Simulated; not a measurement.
# CH4BClSi at 2 levels of theory: results, times and hardware

CH4BClSi (SMILES CB[Si]Cl) has 8 atoms, and is taken here as neutral and with spin multiplicity 1. A run at the r²SCAN-D4/def2-SVP level (84 basis functions) needed 2.4 s, on 2 threads of an Intel Xeon at 2.5 GHz (Skylake/Cascade Lake).

Neighbour distances include: Si–Cl 2.06 Å, B–Si 1.88 Å, B–C 1.59 Å, C–H 1.09 Å. Single points, run with an electronic-structure code. Each one ran with 2 threads of an Intel Xeon at 2.5 GHz (Skylake/Cascade Lake).

| Method | Basis | Energy (hartree) | Wall time | Notes |
| --- | --- | --- | --- | --- |
| r²SCAN-D4 | def2-SVP (84 functions) | −814.62704 | 2.4 s | no search from other starts |
| HF | STO-3G (32 functions) | −804.25645 | 0.35 s |  |

No ratio is drawn from the two times, since the runs differ in settings.

The r²SCAN-D4/def2-SVP run was launched with `dft run input.yaml --threads 2 --pin off --max-ram 4350MiB --events-out events.jsonl --progress --plain --runs-dir runs`.

Times are wall-clock times, each measured once on a shared host, where other jobs can slow it. The program was a development build of December 2026, and later builds may differ in speed. Unless noted, its times include a search for a lower state from other starts. Results belong to these settings; their convergence is not shown here.
